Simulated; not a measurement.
How long does r²SCAN take for CH2OSbSi?

CH2OSbSi (SMILES O=[Si][CH]=[SbH]) has 6 atoms, and is taken here as neutral and with spin multiplicity 2. A run at the r²SCAN-D4/def2-SVP level (82 basis functions) needed 6.0 s, on 1 thread of an Arm Neoverse V2. Every run below took under a minute.

Neighbour distances include: C–Sb 2.15 Å, Si–O 1.50 Å, Si–C 1.75 Å, Sb–H 1.75 Å. Single points, run with an electronic-structure code. Settings: unrestricted. Each one ran with 1 thread of an Arm Neoverse V2.

Method     Basis                    Energy (hartree)  Wall time  Notes
r²SCAN-D4  def2-SVP (82 functions)  −644.01574        6.0 s      no search from other starts; core potential
HF         STO-3G (48 functions)    −6649.18762       10 s

No ratio is drawn from the two times, since the runs differ in settings. ⟨S²⟩ of the unrestricted determinant reaches 1.58, against 0.75 for a pure spin state.

The r²SCAN-D4/def2-SVP run was launched with:
    dft run input.yaml --threads 1 --pin off --max-ram 2610MiB --events-out events.jsonl --progress --plain --runs-dir runs

Each time is the wall time of a single run on a shared host, where other jobs can slow it. The program was a development build of December 2026, and later builds may differ in speed. Unless noted, its times include a search for a lower state from other starts. The results hold for the settings shown, and need not be converged.
